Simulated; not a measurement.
# Timings for KNbCu2Se4: r²SCAN, HSE06 and more

The system is a crystal of composition KNbCu2Se4. A run at the HSE06 level (16 atoms, 2×4×4 k mesh) needed 13 min, on 6 threads of an AMD EPYC 9R14 (Zen 4).

Cell: 16 atoms, space group Ama2, edges of 7.730, 9.959 and 9.959 Å, angles of 146.9°, 90° and 90°, 26.18 Å³ per atom. Single points with forces, stress, DOS, Bader charges, populations and fields on a grid, computed with an electronic-structure code. Settings: no spin polarisation. Each one ran with 6 threads of an AMD EPYC 9R14 (Zen 4).

| Method | Basis | k mesh | Gap (eV) | Pressure (GPa) | Largest force (eV/Å) | Wall time | Notes |
| --- | --- | --- | --- | --- | --- | --- | --- |
| r²SCAN | PAW (an earlier set), 500 eV | 4×6×6 | 1.65 | 0.0 | 0.007 | 3.2 min | also bands on a path |
| HSE06 | PAW (an earlier set), 420 eV | 2×4×4 | 2.28 | 0.3 | 0.301 | 13 min | also bands on a path |
| PBE0 | PAW (an earlier set), 420 eV | 2×4×4 | 2.98 | 0.2 | 0.304 | 7.9 min |  |

No ratio to r²SCAN is drawn for HSE06 or PBE0, since the runs differ in settings.

Starting cell: 16 atoms, space group Ama2, edges of 7.645, 9.813 and 9.813 Å, angles of 146.5°, 90° and 90°, 25.42 Å³ per atom. Relaxation of cell and atoms, computed with an electronic-structure code. Settings: plane waves to 500 eV with PAW (an earlier set); a 4×4×4 k mesh; no spin polarisation. r²SCAN took 2.9 min on 6 threads of an AMD EPYC 9R14 (Zen 4). Result: relaxed volume 26.18 Å³/atom, gap 1.64 eV.

The HSE06 run was launched with `dft run input.yaml --threads 6 --pin off --max-ram 14336MiB --backend cpu --events-out ev --progress --plain --runs-dir out`.

Each time is the wall time of a single run on a host shared with other jobs, which makes it rough. The times of the program are those of a development build of December 2026. Gaps are read on the k mesh, which can miss the band edges. The results hold for the settings shown, and need not be converged.
